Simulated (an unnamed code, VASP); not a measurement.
# The cost of calculations on K2MgH4

The system is a crystal of composition K2MgH4. A relaxation of cell and atoms at the r²SCAN+rVV10 level (7 atoms, 6×6×6 k mesh) took 2.4 h in VASP, with 1 MPI rank on an Intel Xeon.

Starting cell: 7 atoms, space group I-4, edges of 7.163 Å, angles of 135.9°, 135.9° and 64.2°, 25.11 Å³ per atom. Relaxation of cell and atoms, computed with VASP 6.6.1. Settings: plane waves to 660 eV with PAW (H, K_sv, Mg); a 6×6×6 k mesh; no spin polarisation. r²SCAN+rVV10 took 2.4 h with 1 MPI rank on an Intel Xeon. Result: relaxed volume 25.22 Å³/atom, gap 4.14 eV.

The time of r²SCAN+rVV10 includes a first relaxation with PBE, which took 16 min.

Starting cell: 7 atoms, space group I-4, edges of 5.802 Å, angles of 131°, 131° and 71.8°, 15.56 Å³ per atom. Relaxation of cell and atoms, run with the unnamed code. Settings: plane waves to 420 eV with PAW; a 6×6×6 k mesh; no spin polarisation; PBEsol. Result: relaxed volume 25.11 Å³/atom, gap 3.77 eV.

Each step of the r²SCAN+rVV10 run was launched with `mpirun -np 1 vasp_std > vasp.out`.

Times are wall-clock times, each measured once on a shared host, where other jobs can slow it. The unnamed code was a development build of December 2026. Gaps are read on the k mesh, which can miss the band edges. Results belong to these settings; their convergence is not shown here.
